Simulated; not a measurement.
# Timings for RuB: PBE, CCSDT(Q) and more

RuB has 2 atoms, and is taken here as neutral and with spin multiplicity 4, which need not be its ground state. A run at the CCSDT(Q)/def2-TZVPP level (87 basis functions) finished in 29 s, on one NVIDIA H100 GPU and 2 threads of an AMD EPYC 7R13 (Zen 3). Every run below took under a minute.

Neighbour distances: Ru–B 1.76 Å. Single points, run with an electronic-structure code. Settings: def2-TZVPP (87 functions); unrestricted; core potential.

| Method | Energy (hartree) | Correlation energy (hartree) | Wall time | Hardware | Notes |
| --- | --- | --- | --- | --- | --- |
| PBE | −119.60943 | – | 15 s | 1 thread, AMD EPYC 7R13 (Zen 3) |  |
| r²SCAN | −119.64085 | – | 23 s | 1 thread, AMD EPYC 7R13 (Zen 3) |  |
| HF | −118.68864 | – | 8.5 s | 1 thread, AMD EPYC 7R13 (Zen 3) |  |
| B3LYP | −119.65445 | – | 3.2 s | 1 thread, AMD EPYC 7R13 (Zen 3) |  |
| PBE0 | −119.56724 | – | 4.3 s | 1 thread, AMD EPYC 7R13 (Zen 3) |  |
| ωB97M-V | −119.50888 | – | 24 s | 1 thread, AMD EPYC 7R13 (Zen 3) |  |
| B2PLYP | −119.41317 | – | 7.0 s | 1 thread, AMD EPYC 7R13 (Zen 3) | 5 frozen orbitals |
| RPA@PBE | −119.20869 | −0.55120 | 18 s | 1 thread, AMD EPYC 7R13 (Zen 3) | 5 frozen orbitals |
| CCSD(T) | −119.05865 | −0.37000 | 29 s | 1 × NVIDIA H100 + 2 threads, AMD EPYC 7R13 (Zen 3) | 5 frozen orbitals |
| CCSDT(Q) | −119.06352 | −0.37487 | 29 s | 1 × NVIDIA H100 + 2 threads, AMD EPYC 7R13 (Zen 3) | 5 frozen orbitals |

No ratio to PBE is drawn for the higher levels, because of different hardware or searches for a lower state. ⟨S²⟩ of the unrestricted determinant reaches 4.32, against 3.75 for a pure spin state. CCSDT(Q) lies 4.87 millihartree below CCSD(T). The T1 diagnostic reaches 0.081, so coupled cluster is less dependable here than usual. A busy host probably lengthened the runs of CCSD(T) and CCSDT(Q).

The CCSDT(Q) run was launched with `dft run in.yaml --threads 2 --pin off --events-out ev --progress --plain --max-ram 24576MiB --backend cuda --devices 0, --max-vram 18GiB`.

Each time is the wall time of a single run on a host shared with other jobs, which makes it rough. Other jobs may have used the GPU too. The times of the program are those of a development build of December 2026. Unless noted, its times include a search for a lower state from other starts. Results belong to these settings; their convergence is not shown here.
